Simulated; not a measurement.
# The cost of calculations on CH4ClFOSn

CH4ClFOSn (SMILES [OH][SnH]([Cl])[CH2]F) has 9 atoms, and is taken here as neutral and with spin multiplicity 1. A run at the CCSD(T)/def2-TZVPP level (241 basis functions) finished in 4.2 min, on 4 threads of an Arm Neoverse V2. Every run below took under five minutes.

Neighbour distances include: Sn–Cl 2.34 Å, Sn–O 1.96 Å, Sn–C 2.16 Å, C–F 1.38 Å. Single points, run with an electronic-structure code. Settings: core potential. Each one ran with 4 threads of an Arm Neoverse V2.

| Method | Basis | Energy (hartree) | Correlation energy (hartree) | HOMO–LUMO gap (eV) | Dipole (D) | Wall time | Notes |
| --- | --- | --- | --- | --- | --- | --- | --- |
| LDA | def2-TZVPP (241 functions) | −886.85797 | – | 5.12 | – | 1.2 s |  |
| BLYP-D4 | def2-TZVPP (241 functions) | −890.15095 | – | 5.15 | – | 2.1 s |  |
| B97M-V | def2-TZVPP (241 functions) | −890.05776 | – | 5.92 | – | 9.5 s |  |
| r²SCAN-D4 | def2-TZVPP (241 functions) | −890.18464 | – | 5.84 | 0.73 | 5.5 s | also forces |
| HSE06-D4 | def2-TZVPP (241 functions) | −889.85014 | – | 6.81 | – | 3.5 s |  |
| PBE0-D4 | def2-TZVPP (241 functions) | −889.86947 | – | 7.59 | – | 3.1 s |  |
| r²SCAN0-D4 | def2-TZVPP (241 functions) | −890.12208 | – | 7.98 | – | 5.5 s |  |
| B2PLYP | def2-TZVPP (241 functions) | −889.75658 | – | – | – | 6.0 s | 12 frozen orbitals |
| MP2 | def2-QZVPP (443 functions) | −888.98935 | −1.46392 | – | – | 18 s | 12 frozen orbitals |
| RPA@PBE | def2-TZVPP (241 functions) | −889.22136 | −1.79427 | – | – | 5.5 s | 12 frozen orbitals |
| CCSD(T) | def2-TZVPP (241 functions) | −888.74132 | −1.24118 | – | – | 4.2 min | 12 frozen orbitals |

With matching settings and hardware, B2PLYP/def2-TZVPP took about 4.8 times as long as LDA/def2-TZVPP, RPA@PBE/def2-TZVPP about 4.4 times and CCSD(T)/def2-TZVPP about 200 times. No ratio to LDA/def2-TZVPP is drawn for r²SCAN-D4/def2-TZVPP or MP2/def2-QZVPP, since the runs differ in settings.

The CCSD(T)/def2-TZVPP run was launched with `dft run in.yaml --threads 4 --pin off --events-out ev --progress --plain --max-ram 10444MiB`.

Times are wall-clock times, each measured once on a shared host, where other jobs can slow it. The program was a development build of December 2026, and later builds may differ in speed. Unless noted, its times include a search for a lower state from other starts. Results belong to these settings; their convergence is not shown here.
